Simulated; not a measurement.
# Timings for Ru2Ge3: PBE and r²SCAN

The system is a periodic cell of composition Ru2Ge3. A relaxation of cell and atoms at the r²SCAN level (20 atoms, 6×6×4 k mesh) finished in 8.9 min, on 8 threads of an Arm Neoverse V1. Every run below took under ten minutes.

Starting cell: 20 atoms, edges of 5.780, 5.780 and 9.354 Å, angles of 90°, 15.62 Å³ per atom. Relaxation of cell and atoms, computed with an electronic-structure code. Settings: plane waves to 500 eV with PAW; a 6×6×4 k mesh; no spin polarisation. r²SCAN took 8.9 min on 8 threads of an Arm Neoverse V1. Result: relaxed volume 15.26 Å³/atom, gap 0.46 eV.

Starting cell: 20 atoms, space group P-4c2, edges of 5.739, 5.739 and 9.280 Å, angles of 90°, 15.28 Å³ per atom. Relaxation of cell and atoms, run with an electronic-structure code. Settings: plane waves to 420 eV with PAW; a 4×4×2 k mesh; no spin polarisation. PBE took 1.9 min on 4 threads of an Arm Neoverse V2. Result: relaxed volume 15.62 Å³/atom, gap 0.37 eV.

The r²SCAN run was launched with `dft run input.yaml --threads 8 --pin off --max-ram 20480MiB --backend cpu --events-out ev --progress --plain --runs-dir out`.

Each time is the wall time of a single run on a shared host, where other jobs can slow it. The program was a development build of December 2026, and later builds may differ in speed. Gaps are read on the k mesh, which can miss the band edges. Results belong to these settings; their convergence is not shown here.
